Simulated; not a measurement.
# The cost of calculations on CH6BNSi

CH6BNSi (SMILES CB1N[SiH2]1) has 10 atoms, and is taken here as neutral and with spin multiplicity 1. A run at the CCSD(T)/def2-TZVPP level (219 basis functions) finished in 74 s, on 2 threads of an Arm Neoverse V2. Every run below took under five minutes.

Neighbour distances include: Si–N 1.76 Å, B–Si 1.94 Å, B–N 1.38 Å, B–C 1.55 Å. Single points, run with an electronic-structure code. Hardware for each run: 2 threads of an Arm Neoverse V2.

| Method | Basis | Energy (hartree) | Correlation energy (hartree) | HOMO–LUMO gap (eV) | Dipole (D) | Wall time | Notes |
| --- | --- | --- | --- | --- | --- | --- | --- |
| LDA | def2-TZVPP (219 functions) | −408.59318 | – | 4.75 | – | 1.4 s |  |
| revPBE-D4 | def2-TZVPP (219 functions) | −410.80359 | – | 4.84 | – | 2.2 s |  |
| B97M-V | def2-TZVPP (219 functions) | −410.81220 | – | 5.23 | – | 11 s |  |
| r²SCAN-D4 | def2-TZVPP (219 functions) | −410.78089 | – | 5.35 | 1.27 | 5.5 s | also forces |
| HSE06-D4 | def2-TZVPP (219 functions) | −410.59830 | – | 5.95 | – | 3.2 s |  |
| PBE0-D4 | def2-TZVPP (219 functions) | −410.61264 | – | 6.72 | – | 2.8 s |  |
| r²SCAN0-D4 | def2-TZVPP (219 functions) | −410.76565 | – | 7.05 | – | 4.9 s |  |
| PBE-QIDH | def2-TZVPP (219 functions) | −410.50205 | – | – | – | 6.0 s | 8 frozen orbitals |
| MP2 | def2-QZVPP (421 functions) | −410.15217 | −0.64308 | – | – | 20 s | 8 frozen orbitals |
| RPA@PBE | def2-TZVPP (219 functions) | −410.48421 | −1.03366 | – | – | 5.5 s | 8 frozen orbitals |
| CCSD(T) | def2-TZVPP (219 functions) | −410.16450 | −0.67014 | – | – | 74 s | 8 frozen orbitals |

On like hardware and at like settings, PBE-QIDH/def2-TZVPP took about 4.5 times as long as LDA/def2-TZVPP, RPA@PBE/def2-TZVPP about 4.1 times and CCSD(T)/def2-TZVPP about 54 times. No ratio to LDA/def2-TZVPP is drawn for r²SCAN-D4/def2-TZVPP or MP2/def2-QZVPP, since the runs differ in settings.

The CCSD(T)/def2-TZVPP run was launched with `dft run in.yaml --threads 2 --pin off --events-out ev --progress --plain --max-ram 4352MiB`.

Times are wall-clock times, each measured once on a shared host, where other jobs can slow it. The program was a development build of December 2026, and later builds may differ in speed. Unless noted, its times include a search for a lower state from other starts. The results hold for the settings shown, and need not be converged.
